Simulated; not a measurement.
# Timings for Si63Te: r²SCAN and HSE06

The system is a supercell of composition Si63Te with a charge of +3 per cell. A run at the HSE06 level (64 atoms, 1×1×1 shifted k mesh) needed 87 s, on one NVIDIA H100 GPU and 2 threads of an AMD EPYC 7R13 (Zen 3).

Cell: 64 atoms, edges of 10.866 Å, angles of 90°, 20.04 Å³ per atom. Single points with forces, populations and analysis of states, computed with an electronic-structure code. Settings: a 1×1×1 shifted k mesh; spin-polarised; symmetry off. Each run used one NVIDIA H100 GPU and 2 threads of an AMD EPYC 7R13 (Zen 3).

| Method | Basis | Gap (eV) | Largest force (eV/Å) | Net moment (μB) | Wall time | Notes |
| --- | --- | --- | --- | --- | --- | --- |
| r²SCAN | PAW, 500 eV | 0.07 | 0.064 | 0.97 | 26 s | also fields on a grid |
| HSE06 | PAW, 420 eV | – | 0.101 | – | 87 s |  |

No ratio is drawn from the two times, since the runs differ in settings. At one k point in this cell, the results of HSE06 may be off.

The HSE06 run was launched with `dft run in.yaml --threads 2 --pin off --max-ram 30400MiB --runs-dir r --events-out ev --progress --plain --backend cuda --devices 0, --max-vram 18GiB`.

Each time is the wall time of a single run on a host shared with other jobs, which makes it rough. Other jobs may have used the GPU too. The program was a development build of December 2026, and later builds may differ in speed. With spin, its times can include a search for a lower state. Gaps lie between the cell's highest filled and lowest empty level on the k mesh. The results hold for the settings shown, and need not be converged.
